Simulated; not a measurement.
# C2H5Al: results and run times by method

C2H5Al (SMILES [CH2]1[CH2][AlH]1) has 8 atoms, and is taken here as neutral and with spin multiplicity 1. A run at the CCSD(T)/def2-TZVPP level (174 basis functions) took 19 s, on 2 threads of an Arm Neoverse V1. Every run below took under a minute.

Neighbour distances: Al–C 1.91 Å, C–C 1.58 Å, Al–H 1.57 Å, C–H 1.09 Å. Single points, computed with an electronic-structure code. Each run used 2 threads of an Arm Neoverse V1.

| Method | Basis | Energy (hartree) | Correlation energy (hartree) | HOMO–LUMO gap (eV) | Dipole (D) | Wall time | Notes |
| --- | --- | --- | --- | --- | --- | --- | --- |
| LDA | def2-TZVPP (174 functions) | −319.79918 | – | 2.61 | – | 1.0 s |  |
| revPBE-D4 | def2-TZVPP (174 functions) | −321.55095 | – | 2.78 | – | 1.7 s |  |
| B97M-V | def2-TZVPP (174 functions) | −321.55891 | – | 3.07 | – | 8.0 s |  |
| r²SCAN-D4 | def2-TZVPP (174 functions) | −321.53341 | – | 3.24 | 0.71 | 3.8 s | also forces |
| BHLYP-D4 | def2-TZVPP (174 functions) | −321.56349 | – | 6.31 | – | 2.0 s |  |
| HSE06-D4 | def2-TZVPP (174 functions) | −321.38854 | – | 3.81 | – | 2.4 s |  |
| PBE0-D4 | def2-TZVPP (174 functions) | −321.39997 | – | 4.57 | – | 2.2 s |  |
| B2PLYP | def2-TZVPP (174 functions) | −321.41561 | – | – | – | 3.4 s | 7 frozen orbitals |
| MP2 | def2-QZVPP (334 functions) | −320.98099 | −0.45107 | – | – | 12 s | 7 frozen orbitals |
| RPA@PBE | def2-TZVPP (174 functions) | −321.22711 | −0.73912 | – | – | 3.9 s | 7 frozen orbitals |
| CCSD(T) | def2-TZVPP (174 functions) | −320.99403 | −0.47478 | – | – | 19 s | 7 frozen orbitals |

With matching settings and hardware, B2PLYP/def2-TZVPP took about 3.4 times as long as LDA/def2-TZVPP, RPA@PBE/def2-TZVPP about 3.9 times and CCSD(T)/def2-TZVPP about 19 times. No ratio to LDA/def2-TZVPP is drawn for r²SCAN-D4/def2-TZVPP or MP2/def2-QZVPP, since the runs differ in settings.

The CCSD(T)/def2-TZVPP run was launched with `dft run in.yaml --threads 2 --pin off --events-out ev --progress --plain --max-ram 4352MiB`.

Each time is the wall time of a single run on a host shared with other jobs, which makes it rough. The times of the program are those of a development build of December 2026. Unless noted, its times include a search for a lower state from other starts. Results belong to these settings; their convergence is not shown here.
